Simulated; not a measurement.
# CdO at 5 levels of theory: results, times and hardware

The system is a crystal of composition CdO. A run at the HSE06 level (8 atoms, 6×6×2 k mesh) took 2.4 min, on one NVIDIA H100 GPU and 2 threads of an AMD EPYC 7R13 (Zen 3).

Cell: 8 atoms, space group P6_3mc, edges of 3.608, 3.608 and 11.569 Å, angles of 90°, 90° and 120°, 16.30 Å³ per atom. Single points with forces, stress and bands on a path, computed with an electronic-structure code. Settings: no spin polarisation.

| Method | Basis | k mesh | Gap (eV) | Pressure (GPa) | Largest force (eV/Å) | Wall time | Hardware | Notes |
| --- | --- | --- | --- | --- | --- | --- | --- | --- |
| PBE | PAW, 420 eV | 12×12×2 | none | 3.7 | 0.004 | 20 s | 2 threads, AMD EPYC 7R13 (Zen 3) | also fields on a grid |
| r²SCAN | PAW, 500 eV | 12×12×2 | 0.10 | 0.0 | 0.001 | 21 s | 2 threads, AMD EPYC 7R13 (Zen 3) |  |
| HSE06 | PAW, 420 eV | 6×6×2 | 1.04 | 0.2 | 0.014 | 2.4 min | 1 × NVIDIA H100 + 2 threads, AMD EPYC 7R13 (Zen 3) |  |
| PBE0 | PAW, 420 eV | 6×6×2 | 1.68 | 0.0 | 0.014 | 1.9 min | 4 threads, Intel Xeon Platinum 8488C (Sapphire Rapids) |  |

No ratio to PBE is drawn for r²SCAN, HSE06 or PBE0, since the runs differ in hardware or settings.

Starting cell: 4 atoms, space group P6_3mc, edges of 3.670, 3.670 and 5.797 Å, angles of 90°, 90° and 120°, 16.90 Å³ per atom. Relaxations of cell and atoms, run with an electronic-structure code. Settings: a 12×12×4 k mesh; no spin polarisation. Each one ran with 4 threads of an Intel Xeon Platinum 8488C (Sapphire Rapids).

| Method | Basis | Relaxed volume (Å³/atom) | Gap (eV) | Wall time |
| --- | --- | --- | --- | --- |
| LDA | PAW, 420 eV | 15.47 | none | 10 s |
| r²SCAN | PAW, 500 eV | 16.25 | 0.18 | 18 s |

No ratio is drawn from the two times, since the runs differ in settings.

Starting cell: 4 atoms, space group P6_3mc, edges of 3.650, 3.650 and 5.635 Å, angles of 90°, 90° and 120°, 16.25 Å³ per atom. Relaxation of cell and atoms, run with an electronic-structure code. Settings: plane waves to 420 eV with PAW; a 6×6×4 k mesh; no spin polarisation. HSE06 took 2.2 min on 4 threads of an Intel Xeon Platinum 8488C (Sapphire Rapids). Result: relaxed volume 16.31 Å³/atom, gap 1.11 eV.

The HSE06 (relaxation) run was launched with `dft run input.yaml --threads 4 --pin off --max-ram 7372MiB --backend cpu --events-out ev --progress --plain --runs-dir out`.

Times are wall-clock times, each measured once on a shared host, where other jobs can slow it. Other jobs may have used the GPU too. The times of the program are those of a development build of December 2026. Gaps are read on the k mesh, which can miss the band edges. The results hold for the settings shown, and need not be converged.
